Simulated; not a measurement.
# How long does HSE06 take for Mg16Si16P32?

The system is a supercell of composition Mg16Si16P32. A run at the HSE06 level (64 atoms, 1×1×1 shifted k mesh) took 26 s, on one NVIDIA GB300 GPU and 8 threads of an Arm Neoverse V2. Every run below took under a minute.

Cell: 64 atoms, edges of 11.466, 11.466 and 10.082 Å, angles of 90°, 20.71 Å³ per atom. Single point with forces, populations and analysis of states, computed with an electronic-structure code. Settings: plane waves to 420 eV with PAW; a 1×1×1 shifted k mesh; no spin polarisation; symmetry off. HSE06 took 26 s on one NVIDIA GB300 GPU and 8 threads of an Arm Neoverse V2. Result: gap 1.29 eV, largest force 0.367 eV/Å.

Starting cell: 64 atoms, edges of 11.466, 11.466 and 10.082 Å, angles of 90°, 20.71 Å³ per atom. Its atoms' positions may differ from those above. Relaxation of the atoms, computed with an electronic-structure code. Further output: populations. Settings: plane waves to 420 eV with PAW; a 1×1×1 shifted k mesh; no spin polarisation; symmetry off. PBEsol took 32 s on one NVIDIA GB300 GPU and 8 threads of an Arm Neoverse V2. Result: gap 0.74 eV.

The HSE06 run was launched with `dft run in.yaml --threads 8 --pin off --max-ram 118750MiB --runs-dir r --events-out ev --progress --plain --backend cuda --devices 0,`.

Times are wall-clock times, each measured once on a shared host, where other jobs can slow it. Other jobs may have used the GPU too. The times of the program are those of a development build of December 2026. Gaps lie between the cell's highest filled and lowest empty level on the k mesh. Results belong to these settings; their convergence is not shown here.
